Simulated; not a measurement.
# C5H4F3NO at 3 levels of theory: results, times and hardware

C5H4F3NO (SMILES Oc1cc[nH]c1C(F)(F)F) has 14 atoms, and is taken here as neutral and with spin multiplicity 1. A run at the CCSD(T)/def2-SVP level (160 basis functions) needed 4.0 min, on 2 threads of an Intel Xeon at 2.5 GHz (Skylake/Cascade Lake). Every run below took under five minutes.

Neighbour distances include: C–F 1.36 to 1.37 Å, C–O 1.35 Å, C–N 1.37 to 1.39 Å, C–C 1.39 to 1.48 Å. Single points, run with an electronic-structure code. Hardware for each run: 2 threads of an Intel Xeon at 2.5 GHz (Skylake/Cascade Lake).

| Method | Basis | Energy (hartree) | Correlation energy (hartree) | Wall time | Notes |
| --- | --- | --- | --- | --- | --- |
| MP2 | def2-TZVPP (366 functions) | −621.50854 | −1.97186 | 51 s | 10 frozen orbitals |
| CCSD(T) | def2-SVP (160 functions) | −620.43212 | −1.63297 | 4.0 min | 10 frozen orbitals |

No ratio is drawn from the two times, since the runs differ in settings.

Another geometry was used too. Neighbour distances include: C–F 1.34 to 1.35 Å, C–O 1.35 Å, C–N 1.35 to 1.38 Å, C–C 1.37 to 1.48 Å. Single point, run with an electronic-structure code. Settings: def2-SVP (160 functions); no search from other starts. r²SCAN-D4 took 6.6 s on 2 threads of an Intel Xeon at 2.5 GHz (Skylake/Cascade Lake). Result: energy −621.68130 hartree, HOMO–LUMO gap 5.04 eV.

The CCSD(T)/def2-SVP run was launched with `dft run input.yaml --threads 2 --pin off --max-ram 5220MiB --events-out events.jsonl --progress --plain --runs-dir runs`.

Each time is the wall time of a single run on a shared host, where other jobs can slow it. The program was a development build of December 2026, and later builds may differ in speed. Unless noted, its times include a search for a lower state from other starts. The results hold for the settings shown, and need not be converged.
